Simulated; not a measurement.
The cost of calculations on Ge2NH

Ge2NH (SMILES [NH]1[Ge]#[Ge]1) has 4 atoms, and is taken here as neutral and with spin multiplicity 3, which need not be its ground state. A run at the PBE0/def2-TZVPD level (154 basis functions) took 20 s, on 2 threads of an Arm Neoverse N1.

Neighbour distances: Ge–Ge 2.52 Å, Ge–N 1.84 Å, N–H 1.01 Å. Single point, run with an electronic-structure code. Settings: def2-TZVPD (154 functions); unrestricted. PBE0 took 20 s on 2 threads of an Arm Neoverse N1. Result: energy −4208.74606 hartree.

Another geometry was used too. Neighbour distances: Ge–Ge 2.44 Å, Ge–N 1.82 Å, N–H 1.01 Å. Single point, computed with an electronic-structure code. Settings: def2-SVP (83 functions); unrestricted; no search from other starts. r²SCAN-D4 took 4.2 s on 2 threads of an Arm Neoverse N1. Result: energy −4208.69877 hartree.

The PBE0/def2-TZVPD run was launched with:
    dft run input.yaml --threads 2 --pin off --max-ram 4350MiB --events-out events.jsonl --progress --plain --runs-dir runs

Times are wall-clock times, each measured once on a shared host, where other jobs can slow it. The times of the program are those of a development build of December 2026. Unless noted, its times include a search for a lower state from other starts. The results hold for the settings shown, and need not be converged.
